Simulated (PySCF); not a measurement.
# C8H6FO at 2 levels of theory: results, times and hardware

C8H6FO (SMILES Cc1cc(C#[O+])ccc1F) has 16 atoms, and is taken here with a charge of +1 and with spin multiplicity 1. A TDDFT calculation at the PBE0/def2-SVPD level (254 basis functions) finished in 53 s in PySCF, on 1 thread of an Arm Neoverse V2.

Neighbour distances: C–F 1.31 Å, C–O 1.13 Å, C–C 1.35 to 1.49 Å, C–H 1.08 to 1.09 Å. TDDFT calculations with polarisability, computed with PySCF 2.14.0 (with in-house routines). Settings: density fitting. Each one ran with 1 thread of an Arm Neoverse V2.
- PBE0 (def2-SVPD, 254 functions; 6 singlets and 2 triplets): 53 s; lowest singlet excitation 4.14 eV, HOMO–LUMO gap 4.84 eV
- X3LYP (MINI, 56 functions; 1 singlet and 5 triplets; Tamm–Dancoff): 5.2 s; lowest singlet excitation 3.65 eV, HOMO–LUMO gap 4.26 eV

No cost ratio is given, since the runs differ in settings.

Each time is the wall time of a single run on a host shared with other jobs, which makes it rough. Results belong to these settings; their convergence is not shown here.
